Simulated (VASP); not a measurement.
# Ta4Al4N3 at 2 levels of theory: results, times and hardware

The system is an interface cell of composition Ta4Al4N3. A run at the r²SCAN+rVV10 level (11 atoms, 10×10×1 k mesh) finished in 36 min in VASP, with 1 MPI rank on an Intel Xeon.

Cell: 11 atoms, edges of 2.926, 2.926 and 29.604 Å, angles of 90°, 90° and 120°. Single point with forces and stress, computed with VASP 6.6.1. Settings: plane waves to 520 eV with PAW (Al, N, Ta_pv); a 15×15×1 k mesh; no spin polarisation. PBEsol-D3(BJ) took 14 min with 1 MPI rank on an Intel Xeon. Result: no gap, largest force 0.119 eV/Å.

Another structure of this composition: 11 atoms, edges of 2.933, 2.933 and 29.577 Å, angles of 90°, 90° and 120°. Single point with forces and stress, computed with VASP 6.6.1. Settings: plane waves to 580 eV with PAW (Al, N, Ta_pv); a 10×10×1 k mesh; no spin polarisation. r²SCAN+rVV10 took 36 min with 1 MPI rank on an Intel Xeon. Result: no gap, largest force 0.084 eV/Å.

The time of r²SCAN+rVV10 includes a first step with PBE, which took 11 min.

Each step of the r²SCAN+rVV10 run was launched with `mpirun -np 1 vasp_std > vasp.out`.

Times are wall-clock times, each measured once on a shared host, where other jobs can slow it. Results belong to these settings; their convergence is not shown here.
